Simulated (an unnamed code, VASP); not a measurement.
# What PBE and r²SCAN cost for CdBiSe2

The system is a crystal of composition CdBiSe2. A run at the r²SCAN level (4 atoms, 10×10×5 k mesh) needed 14 min in VASP, with 1 MPI rank on an Intel Xeon.

Cell: 4 atoms, space group P-3m1, edges of 3.851, 3.851 and 7.194 Å, angles of 90°, 90° and 60°, 23.10 Å³ per atom. Single point with forces and stress, run with VASP 6.6.1. Settings: plane waves to 550 eV with PAW (Bi_d, Cd, Se); a 10×10×5 k mesh; no spin polarisation. r²SCAN took 14 min with 1 MPI rank on an Intel Xeon. Result: no gap, pressure 10.8 GPa, largest force 0.771 eV/Å.

The forces show that the atoms are well away from equilibrium. The time of r²SCAN includes a first step with PBE, which took 3.6 min.

Another cell: 4 atoms, space group P-3m1, edges of 3.767, 3.767 and 7.038 Å, angles of 90°, 90° and 60°, 21.63 Å³ per atom. Single point with forces, stress, bands on a path, DOS, Bader charges, populations and fields on a grid, run with the unnamed code. Settings: plane waves to 420 eV with PAW; a 10×10×5 k mesh; no spin polarisation; started from an earlier run; PBE. Result: no gap, pressure 19.6 GPa, largest force 1.077 eV/Å.

The forces show that the atoms are well away from equilibrium.

Each step of the r²SCAN run was launched with `mpirun -np 1 vasp_std > vasp.out`.

Times are wall-clock times, each measured once on a shared host, where other jobs can slow it. Results belong to these settings; their convergence is not shown here.
